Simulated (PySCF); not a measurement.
# How long does PBE0 take for C6H4OS3?

C6H4OS3 (SMILES Oc1csc2c(S)csc12) has 14 atoms, and is taken here as neutral and with spin multiplicity 1. A run at the PBE0/def2-SVP level (172 basis functions) took 10 s in PySCF, on 1 thread of an Arm Neoverse V2. Every run below took under a minute.

Neighbour distances include: C–S 1.73 to 1.76 Å, C–O 1.35 Å, C–C 1.36 to 1.42 Å, S–H 1.33 Å. NMR calculation, run with PySCF 2.14.0 (with in-house routines). Settings: pcSseg-1 (211 functions); density fitting; continuum solvent, benzene. ωB97X-D took 39 s on 1 thread of an Arm Neoverse V2. Result: mean C shielding 52.4 ppm, mean H shielding 26.18 ppm, HOMO–LUMO gap 8.36 eV.

The geometry is the same as above. Single point, computed with PySCF 2.14.0 (with in-house routines). Settings: def2-SVP (172 functions); density fitting; continuum solvent, benzene. PBE0 took 10 s on 1 thread of an Arm Neoverse V2. Result: energy −1499.47080 hartree, HOMO–LUMO gap 5.05 eV, dipole 2.66 D.

Each time is the wall time of a single run on a host shared with other jobs, which makes it rough. The results hold for the settings shown, and need not be converged.
